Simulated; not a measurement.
# How long does CCSD(T) take for Al2BH5O?

Al2BH5O (SMILES [BH2][Al]([OH])[AlH2]) has 9 atoms, and is taken here as neutral and with spin multiplicity 1. A run at the CCSD(T)/def2-TZVPP level (216 basis functions) finished in 83 s, on 2 threads of an Arm Neoverse V1. Every run below took under five minutes.

Neighbour distances include: Al–Al 2.63 Å, Al–O 1.71 Å, Al–B 2.12 Å, Al–H 1.60 Å. Single points, run with an electronic-structure code. Settings: def2-TZVPP (216 functions). Each run used 2 threads of an Arm Neoverse V1.
- PBE-D4: 2.8 s; energy −587.57215 hartree
- r²SCAN-D4: 6.0 s; energy −587.86132 hartree
- B3LYP-D4: 3.6 s; energy −588.04409 hartree
- PBE0-D4: 3.7 s; energy −587.62840 hartree, HOMO–LUMO gap 3.91 eV
- ωB97M-V: 14 s; energy −587.89180 hartree
- CCSD(T) (12 frozen orbitals): 83 s; energy −586.90272 hartree, correlation energy −0.55577 hartree

With matching settings and hardware, r²SCAN-D4 took about 2.2 times as long as PBE-D4, ωB97M-V about 4.9 times and CCSD(T) about 30 times.

The CCSD(T) run was launched with `dft run in.yaml --threads 2 --pin off --events-out ev --progress --plain --max-ram 4352MiB`.

Times are wall-clock times, each measured once on a shared host, where other jobs can slow it. The program was a development build of December 2026, and later builds may differ in speed. Unless noted, its times include a search for a lower state from other starts. The results hold for the settings shown, and need not be converged.
